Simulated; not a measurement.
# What PBE and CCSD(T) cost for La2H4O5

La2H4O5 has 11 atoms, and is taken here as neutral and with spin multiplicity 1. A run at the CCSD(T)/def2-SVP level (154 basis functions) finished in 1.8 min, on 4 threads of an Arm Neoverse V2, building on an earlier run. Every run below took under five minutes.

Neighbour distances include: La–La 3.43 Å, La–O 2.26 to 2.73 Å, O–O 1.42 Å, La–H 2.18 Å. Single points, run with an electronic-structure code. Settings: core potential. Hardware for each run: 4 threads of an Arm Neoverse V2.

| Method | Basis | Energy (hartree) | Correlation energy (hartree) | HOMO–LUMO gap (eV) | Dipole (D) | Wall time | Notes |
| --- | --- | --- | --- | --- | --- | --- | --- |
| BLYP-D4 | def2-TZVP (259 functions) | −441.85037 | – | 2.76 | – | 6.0 s | no search from other starts; started from an earlier run |
| PBE-D4 | def2-TZVP (259 functions) | −441.59457 | – | 2.81 | – | 5.5 s | no search from other starts; started from an earlier run |
| r²SCAN-D4 | def2-TZVP (259 functions) | −441.78343 | – | 3.39 | – | 12 s | no search from other starts; started from an earlier run |
| PBE0-D4 | def2-TZVP (259 functions) | −441.52116 | – | 4.83 | 3.77 | 10 s | no search from other starts; started from an earlier run; also forces |
| r²SCAN0-D4 | def2-TZVP (259 functions) | −441.64492 | – | 5.23 | – | 13 s | no search from other starts; started from an earlier run |
| ωB97M-V | def2-mTZVP (198 functions) | −441.61706 | – | – | 3.87 | 25 s | unrestricted; also forces |
| MP2 | def2-TZVP (259 functions) | −440.80121 | −1.65434 | – | – | 7.0 s | 5 frozen orbitals; no search from other starts; started from an earlier run |
| RPA@PBE | def2-TZVP (259 functions) | −441.53258 | −2.51601 | – | – | 14 s | 5 frozen orbitals; no search from other starts; started from an earlier run |
| CCSD(T) | def2-SVP (154 functions) | −440.05292 | −1.37226 | – | – | 1.8 min | 5 frozen orbitals; no search from other starts; started from an earlier run |

No ratio to PBE-D4/def2-TZVP is drawn for the higher levels, because of different settings or a start from an earlier run.

The CCSD(T)/def2-SVP run was launched with `dft run in.yaml --threads 4 --pin off --events-out ev --progress --plain --max-ram 4787MiB`.

Each time is the wall time of a single run on a shared host, where other jobs can slow it. The times of the program are those of a development build of December 2026. Unless noted, its times include a search for a lower state from other starts. The results hold for the settings shown, and need not be converged.
